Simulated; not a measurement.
# Timings for C2F2: HF and r²SCAN

C2F2 (SMILES FF.[C][C]) has 4 atoms, and is taken here as neutral and with spin multiplicity 1. A run at the r²SCAN-D4/def2-SVP level (56 basis functions) took 1.1 s, on 1 thread of an Arm Neoverse V2.

Neighbour distances: F–F 1.40 Å, C–C 1.16 Å. No bond of normal length joins C2 and F2, which come within 3.37 Å. Single points, computed with an electronic-structure code. Each run used 1 thread of an Arm Neoverse V2.

| Method | Basis | Energy (hartree) | Wall time | Notes |
| --- | --- | --- | --- | --- |
| r²SCAN-D4 | def2-SVP (56 functions) | −275.01612 | 1.1 s | no search from other starts |
| HF | STO-3G (20 functions) | −270.37935 | 0.08 s |  |

No ratio is drawn from the two times, since the runs differ in settings.

The r²SCAN-D4/def2-SVP run was launched with `dft run input.yaml --threads 1 --pin off --max-ram 2610MiB --events-out events.jsonl --progress --plain --runs-dir runs`.

Each time is the wall time of a single run on a shared host, where other jobs can slow it. The program was a development build of December 2026, and later builds may differ in speed. Unless noted, its times include a search for a lower state from other starts. The results hold for the settings shown, and need not be converged.
